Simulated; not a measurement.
# How long does HSE06 take for WAlO4?

The system is a crystal of composition WAlO4. A run at the HSE06 level (12 atoms, 2×2×2 k mesh) took 57 s, on 4 threads of an AMD EPYC 9R14 (Zen 4).

Cell: 12 atoms, space group C2/m, edges of 5.382, 5.382 and 4.564 Å, angles of 91.9°, 91.9° and 64.2°, 9.91 Å³ per atom. Single points with forces, stress, DOS, Bader charges, populations and fields on a grid, run with an electronic-structure code. Settings: plane waves to 420 eV with PAW (an earlier set); no spin polarisation. Each run used 4 threads of an AMD EPYC 9R14 (Zen 4).
- PBEsol (4×4×6 mesh; also bands on a path): 30 s; gap 1.11 eV, pressure 0.0 GPa, largest force 0.002 eV/Å
- HSE06 (2×2×2 mesh; also bands on a path): 57 s; gap 2.39 eV, pressure −2.4 GPa, largest force 0.391 eV/Å
- PBE0 (2×2×2 mesh): 37 s; gap 3.16 eV, pressure −2.4 GPa, largest force 0.372 eV/Å

No ratio to PBEsol is drawn for HSE06 or PBE0, since the runs differ in settings.

The HSE06 run was launched with `dft run input.yaml --threads 4 --pin off --max-ram 10240MiB --backend cpu --events-out ev --progress --plain --runs-dir out`.

Each time is the wall time of a single run on a host shared with other jobs, which makes it rough. The program was a development build of December 2026, and later builds may differ in speed. Gaps are read on the k mesh, which can miss the band edges. The results hold for the settings shown, and need not be converged.
